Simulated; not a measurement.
# The cost of calculations on C2H5NO2

C2H5NO2 (SMILES C=NC(O)O) has 10 atoms, and is taken here as neutral and with spin multiplicity 1. A run at the CCSD(T)/def2-TZVPP level (225 basis functions) finished in 74 s, on 4 threads of an Arm Neoverse V2. Every run below took under five minutes.

Neighbour distances: C–O 1.39 Å, C–N 1.26 to 1.44 Å, O–H 0.96 Å, C–H 1.09 to 1.10 Å. Single points, run with an electronic-structure code. Each run used 4 threads of an Arm Neoverse V2.

| Method | Basis | Energy (hartree) | Correlation energy (hartree) | HOMO–LUMO gap (eV) | Dipole (D) | Wall time | Notes |
| --- | --- | --- | --- | --- | --- | --- | --- |
| LDA | def2-TZVPP (225 functions) | −282.27493 | – | 4.50 | – | 0.80 s |  |
| revPBE-D4 | def2-TZVPP (225 functions) | −284.45009 | – | 4.69 | – | 1.2 s |  |
| B97M-V | def2-TZVPP (225 functions) | −284.45793 | – | 5.43 | – | 4.8 s |  |
| r²SCAN-D4 | def2-TZVPP (225 functions) | −284.36474 | – | 5.16 | 2.28 | 2.7 s | also forces |
| BHLYP-D4 | def2-TZVPP (225 functions) | −284.36265 | – | 9.90 | – | 1.5 s |  |
| HSE06-D4 | def2-TZVPP (225 functions) | −284.18833 | – | 6.45 | – | 1.8 s |  |
| PBE0-D4 | def2-TZVPP (225 functions) | −284.20245 | – | 7.25 | – | 1.5 s |  |
| B2PLYP | def2-TZVPP (225 functions) | −284.30627 | – | – | – | 3.0 s | 5 frozen orbitals |
| MP2 | def2-QZVPP (435 functions) | −284.00976 | −1.08129 | – | – | 12 s | 5 frozen orbitals |
| RPA@PBE | def2-TZVPP (225 functions) | −284.42916 | −1.57225 | – | – | 3.0 s | 5 frozen orbitals |
| CCSD(T) | def2-TZVPP (225 functions) | −283.98636 | −1.07096 | – | – | 74 s | 5 frozen orbitals |

On like hardware and at like settings, B2PLYP/def2-TZVPP took about 2.4 times as long as revPBE-D4/def2-TZVPP, RPA@PBE/def2-TZVPP about 2.4 times and CCSD(T)/def2-TZVPP about 59 times. No ratio to revPBE-D4/def2-TZVPP is drawn for r²SCAN-D4/def2-TZVPP or MP2/def2-QZVPP, since the runs differ in settings.

The CCSD(T)/def2-TZVPP run was launched with `dft run in.yaml --threads 4 --pin off --events-out ev --progress --plain --max-ram 10444MiB`.

Times are wall-clock times, each measured once on a host shared with other jobs, which makes it rough. The program was a development build of December 2026, and later builds may differ in speed. Unless noted, its times include a search for a lower state from other starts. The results hold for the settings shown, and need not be converged.
